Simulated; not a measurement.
# The cost of calculations on C7H18N4STi

C7H18N4STi has 31 atoms, and is taken here with a charge of −1 and with spin multiplicity 2. A run at the PBE0-D4/def2-TZVP level (531 basis functions) finished in 6.0 s, on one NVIDIA H100 GPU and 2 threads of an AMD EPYC 7R13 (Zen 3). Every run below took under ten seconds.

Neighbour distances include: Ti–N 1.89 to 1.98 Å, Ti–C 2.82 Å, C–S 1.60 Å, C–N 1.21 to 1.45 Å. Single points, computed with an electronic-structure code. Settings: def2-TZVP (531 functions); unrestricted; no search from other starts; density fitting. Hardware for each run: one NVIDIA H100 GPU and 2 threads of an AMD EPYC 7R13 (Zen 3).
- PBE-D4 (started from an earlier run): 7.5 s; energy −1743.58788 hartree
- LC-ωPBE (started from an earlier run): 9.5 s; energy −1743.94163 hartree
- PBE0-D4: 6.0 s; energy −1743.66392 hartree

No ratio to PBE-D4 is drawn for LC-ωPBE or PBE0-D4, because of different settings or a start from an earlier run. The highest filled level lies above zero in at least one run, where the extra charge is then held only by the finite basis.

The PBE0-D4 run was launched with `dft run in.yaml --threads 2 --pin off --events-out ev --progress --plain --max-ram 31744MiB --backend cuda --devices 0, --max-vram 18GiB`.

Times are wall-clock times, each measured once on a host shared with other jobs, which makes it rough. Other jobs may have used the GPU too. The times of the program are those of a development build of December 2026. Results belong to these settings; their convergence is not shown here.
